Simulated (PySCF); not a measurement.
# C4H7Se: results and run times by method

C4H7Se (SMILES CCC=C[Se-]) has 12 atoms, and is taken here with a charge of −1 and with spin multiplicity 1. A run at the PBE0/def2-SVP level (123 basis functions) needed 60 s in PySCF, on 1 thread of an Intel Xeon at 2.7 GHz. Every run below took under five minutes.

Neighbour distances: C–Se 1.87 Å, C–C 1.32 to 1.53 Å, C–H 1.08 to 1.10 Å. Single points with forces, run with PySCF 2.14.0. Each run used 1 thread of an Intel Xeon at 2.7 GHz.
- r²SCAN (aug-cc-pVDZ, 191 functions): 4.1 min; energy −2558.09583 hartree, HOMO–LUMO gap 2.01 eV
- HF (def2-SVP, 123 functions): 18 s; energy −2554.97053 hartree, HOMO–LUMO gap 9.66 eV
- B3LYP (6-31G*, 109 functions; Cartesian functions): 52 s; energy −2557.95383 hartree, HOMO–LUMO gap 4.97 eV
- PBE0 (def2-SVP, 123 functions): 60 s; energy −2557.31894 hartree, HOMO–LUMO gap 4.70 eV

With matching settings and hardware, PBE0/def2-SVP took about 3.3 times as long as HF/def2-SVP. No ratio to HF/def2-SVP is drawn for B3LYP/6-31G*, since the runs differ in settings. The highest filled level lies above zero in at least one run, where the extra charge is then held only by the finite basis.

The PBE0/def2-SVP run was launched with `OMP_NUM_THREADS=1 python job.py`.

Times are wall-clock times, each measured once on a host shared with other jobs, which makes it rough. Results belong to these settings; their convergence is not shown here.
